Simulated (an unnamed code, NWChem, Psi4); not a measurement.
# C3H8 at 14 levels of theory: results, times and hardware

C3H8 has 11 atoms, and is taken here with a charge of +1 and with spin multiplicity 2. A run at the CCSD(T)/def2-SVP level (82 basis functions) took 75 s in the unnamed code, on 1 thread of an Intel Xeon Platinum 8259CL (Cascade Lake).

Neighbour distances: C–C 1.52 Å, C–H 1.09 to 1.10 Å. Single points, run with the unnamed code. Settings: def2-SVP (82 functions); unrestricted. Each one ran with 1 thread of an Intel Xeon Platinum 8259CL (Cascade Lake).

| Method | Energy (hartree) | Correlation energy (hartree) | Wall time | Notes |
| --- | --- | --- | --- | --- |
| PBE | −118.46362 | – | 21 s |  |
| revPBE | −118.60600 | – | 24 s |  |
| r²SCAN | −118.55441 | – | 34 s |  |
| HF | −117.75969 | – | 16 s |  |
| B3LYP | −118.63475 | – | 28 s |  |
| HSE06 | −118.47195 | – | 34 s |  |
| ωB97M-V | −118.52990 | – | 3.6 min |  |
| PBE-QIDH | −118.41478 | – | 29 s | 3 frozen orbitals |
| MP2 | −118.17929 | −0.41960 | 15 s | 3 frozen orbitals |
| RPA@PBE | −118.49850 | −0.77484 | 36 s | 3 frozen orbitals |
| CCSD(T) | −118.24492 | −0.48523 | 75 s | 3 frozen orbitals |

No ratio to PBE is drawn for the higher levels, because of different settings or searches for a lower state. MP2 gives 86 % of the correlation energy of CCSD(T).

The geometry is the same as above. Single points, computed with Psi4 1.11. Settings: def2-SVP (82 functions); unrestricted.

| Method | Energy (hartree) | Correlation energy (hartree) | Notes |
| --- | --- | --- | --- |
| PBE | −118.46362 | – | also forces |
| r²SCAN | −118.55442 | – | also forces |
| HF | −117.75165 | – | also forces |
| HSE06 | −118.48878 | – | also forces |
| DSD-PBEP86 | −118.33226 | – | 3 frozen orbitals; density fitting for correlation |
| MP2 | −118.18252 | −0.43087 | 3 frozen orbitals |
| MP3 | −118.22318 | −0.47153 | 3 frozen orbitals |
| CCSD(T) | −118.24770 | −0.49606 | 3 frozen orbitals |

MP2 gives 87 % of the correlation energy of CCSD(T).

The geometry is the same as above. Single points, run with NWChem 7.3.0. Settings: def2-SVP (82 functions); unrestricted.

| Method | Energy (hartree) | Notes |
| --- | --- | --- |
| PBE | −118.46362 |  |
| r²SCAN | −118.55441 |  |
| B3LYP | −118.63475 |  |
| B2PLYP | −118.46906 | 3 frozen orbitals |

The CCSD(T) (unnamed code) run was launched with `dft run job.yaml --threads 1 --pin off --max-ram 3480MiB --events-out events.jsonl --progress --plain --runs-dir runs`.

Each time is the wall time of a single run on a shared host, where other jobs can slow it. The times of the unnamed code are those of a development build of December 2026. Unless noted, its times include a search for a lower state from other starts. Results belong to these settings; their convergence is not shown here.
